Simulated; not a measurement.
# Timings for C5HCoN5: PBE, MP2 and more

C5HCoN5 has 12 atoms, and is taken here with a charge of −3 and with spin multiplicity 3, which need not be its ground state. A run at the MP2/def2-SVPD level (242 basis functions) needed 39 s, on 6 threads of an Intel Xeon at 2.7 GHz, building on an earlier run.

Neighbour distances: Co–C 1.89 to 1.95 Å, C–N 1.19 Å, Co–H 1.52 Å. No bond of normal length joins C4HCoN4 and CN, which come within 13.21 Å. Single points, computed with an electronic-structure code. Settings: unrestricted; no search from other starts. Each one ran with 6 threads of an Intel Xeon at 2.7 GHz.

| Method | Basis | Energy (hartree) | Correlation energy (hartree) | Wall time | Notes |
| --- | --- | --- | --- | --- | --- |
| BLYP-D4 | def2-TZVPD (427 functions) | −1847.83604 | – | 11 s | started from an earlier run |
| PBE-D4 | def2-TZVPD (427 functions) | −1847.04843 | – | 10 s | started from an earlier run |
| r²SCAN-D4 | def2-TZVPD (427 functions) | −1847.52996 | – | 19 s | started from an earlier run |
| PBE0-D4 | def2-TZVPD (427 functions) | −1846.98764 | – | 2.3 min |  |
| r²SCANh-D4 | def2-TZVPD (427 functions) | −1847.46030 | – | 2.1 min | started from an earlier run |
| MP2 | def2-SVPD (242 functions) | −1844.73449 | −1.89372 | 39 s | 15 frozen orbitals; started from an earlier run |

No ratio to PBE-D4/def2-TZVPD is drawn for the higher levels, because of different settings or a start from an earlier run. The highest filled level lies above zero in at least one run, where the extra charge is then held only by the finite basis. ⟨S²⟩ of the unrestricted determinant reaches 2.60, against 2.00 for a pure spin state.

The MP2/def2-SVPD run was launched with `dft run in.yaml --threads 6 --pin off --events-out ev --progress --plain --max-ram 7833MiB`.

Times are wall-clock times, each measured once on a host shared with other jobs, which makes it rough. The times of the program are those of a development build of December 2026. Results belong to these settings; their convergence is not shown here.
